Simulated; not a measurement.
# Timings for C7H6N2: r²SCAN, CCSD(T) and more

C7H6N2 (SMILES C#Cc1ccnn1C=C) has 15 atoms, and is taken here as neutral and with spin multiplicity 1. A run at the CCSD(T)/def2-SVP level (156 basis functions) needed 4.2 min, on 2 threads of an AMD EPYC (Zen 3). Every run below took under five minutes.

Neighbour distances: N–N 1.33 Å, C–N 1.32 to 1.40 Å, C–C 1.21 to 1.41 Å, C–H 1.07 to 1.09 Å. Single points, run with an electronic-structure code. Hardware for each run: 2 threads of an AMD EPYC (Zen 3).

| Method | Basis | Energy (hartree) | Correlation energy (hartree) | Wall time | Notes |
| --- | --- | --- | --- | --- | --- |
| MP2 | def2-TZVPP (363 functions) | −378.97845 | −1.49341 | 69 s | 9 frozen orbitals |
| CCSD(T) | def2-SVP (156 functions) | −378.39206 | −1.32753 | 4.2 min | 9 frozen orbitals |

No cost ratio is given, since the runs differ in settings.

Another geometry was used too. Neighbour distances: N–N 1.33 Å, C–N 1.32 to 1.39 Å, C–C 1.20 to 1.40 Å, C–H 1.05 to 1.08 Å. Single point, computed with an electronic-structure code. Settings: def2-SVP (156 functions); no search from other starts. r²SCAN-D4 took 11 s on 2 threads of an AMD EPYC (Zen 3). Result: energy −379.24790 hartree, HOMO–LUMO gap 4.06 eV.

The CCSD(T)/def2-SVP run was launched with `dft run input.yaml --threads 2 --pin off --max-ram 5220MiB --events-out events.jsonl --progress --plain --runs-dir runs`.

Each time is the wall time of a single run on a host shared with other jobs, which makes it rough. The times of the program are those of a development build of December 2026. Unless noted, its times include a search for a lower state from other starts. The results hold for the settings shown, and need not be converged.
